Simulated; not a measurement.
# What PBE and r²SCAN cost for SrRh2As2

The system is a crystal of composition SrRh2As2. A relaxation of cell and atoms at the r²SCAN level (5 atoms, 12×12×12 k mesh) took 3.2 min, on 2 threads of an Arm Neoverse V2.

Starting cell: 5 atoms, space group I4/mmm, edges of 6.720 Å, angles of 144.6°, 144.6° and 50.9°, 20.24 Å³ per atom. Relaxations of cell and atoms, run with an electronic-structure code. Settings: a 12×12×12 k mesh; no spin polarisation. Hardware for each run: 2 threads of an Arm Neoverse V2.

| Method | Basis | Relaxed volume (Å³/atom) | Gap (eV) | Wall time |
| --- | --- | --- | --- | --- |
| PBE-D3(BJ) | PAW, 420 eV | 19.28 | none | 1.9 min |
| PBEsol | PAW, 420 eV | 19.30 | none | 94 s |
| r²SCAN | PAW, 500 eV | 19.95 | none | 3.2 min |

No ratio to PBE-D3(BJ) is drawn for r²SCAN, since the runs differ in settings.

The r²SCAN run was launched with `dft run input.yaml --threads 2 --pin off --max-ram 5120MiB --backend cpu --events-out ev --progress --plain --runs-dir out`.

Each time is the wall time of a single run on a host shared with other jobs, which makes it rough. The program was a development build of December 2026, and later builds may differ in speed. Results belong to these settings; their convergence is not shown here.
